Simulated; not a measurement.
# What BLYP and CCSD(T) cost for Ge2NH4Cl

Ge2NH4Cl (SMILES [Cl][GeH]1[NH][GeH2]1) has 8 atoms, and is taken here as neutral and with spin multiplicity 1. A run at the CCSD(T)/def2-TZVPP level (225 basis functions) took 2.8 min, on 4 threads of an Arm Neoverse V2. Every run below took under five minutes.

Neighbour distances include: Ge–Ge 2.35 Å, Ge–Cl 2.16 Å, Ge–N 1.84 to 1.87 Å, Ge–H 1.53 to 1.54 Å. Single points, computed with an electronic-structure code. Hardware for each run: 4 threads of an Arm Neoverse V2.

| Method | Basis | Energy (hartree) | Correlation energy (hartree) | HOMO–LUMO gap (eV) | Dipole (D) | Wall time | Notes |
| --- | --- | --- | --- | --- | --- | --- | --- |
| BLYP-D4 | def2-TZVPP (225 functions) | −4671.52323 | – | 3.61 | – | 2.1 s |  |
| revPBE-D4 | def2-TZVPP (225 functions) | −4671.01924 | – | 3.75 | – | 2.1 s |  |
| B97M-V | def2-TZVPP (225 functions) | −4670.52098 | – | 4.20 | – | 9.0 s |  |
| r²SCAN-D4 | def2-TZVPP (225 functions) | −4671.34744 | – | 4.13 | 1.74 | 5.5 s | also forces |
| BHLYP-D4 | def2-TZVPP (225 functions) | −4671.35407 | – | 7.48 | – | 3.6 s |  |
| HSE06-D4 | def2-TZVPP (225 functions) | −4670.68047 | – | 4.90 | – | 3.9 s |  |
| PBE0-D4 | def2-TZVPP (225 functions) | −4670.69008 | – | 5.66 | – | 3.6 s |  |
| PBE-QIDH | def2-TZVPP (225 functions) | −4669.93806 | – | – | – | 6.0 s | 24 frozen orbitals |
| MP2 | def2-QZVPP (425 functions) | −4668.62899 | −1.46682 | – | – | 22 s | 24 frozen orbitals |
| RPA@PBE | def2-TZVPP (225 functions) | −4668.40962 | −1.42984 | – | – | 4.5 s | 24 frozen orbitals |
| CCSD(T) | def2-TZVPP (225 functions) | −4668.03246 | −0.96962 | – | – | 2.8 min | 24 frozen orbitals |

On like hardware and at like settings, PBE-QIDH/def2-TZVPP took about 2.9 times as long as BLYP-D4/def2-TZVPP, RPA@PBE/def2-TZVPP about 2.2 times and CCSD(T)/def2-TZVPP about 82 times. No ratio to BLYP-D4/def2-TZVPP is drawn for r²SCAN-D4/def2-TZVPP or MP2/def2-QZVPP, since the runs differ in settings.

The CCSD(T)/def2-TZVPP run was launched with `dft run in.yaml --threads 4 --pin off --events-out ev --progress --plain --max-ram 10444MiB`.

Times are wall-clock times, each measured once on a host shared with other jobs, which makes it rough. The program was a development build of December 2026, and later builds may differ in speed. Unless noted, its times include a search for a lower state from other starts. Results belong to these settings; their convergence is not shown here.
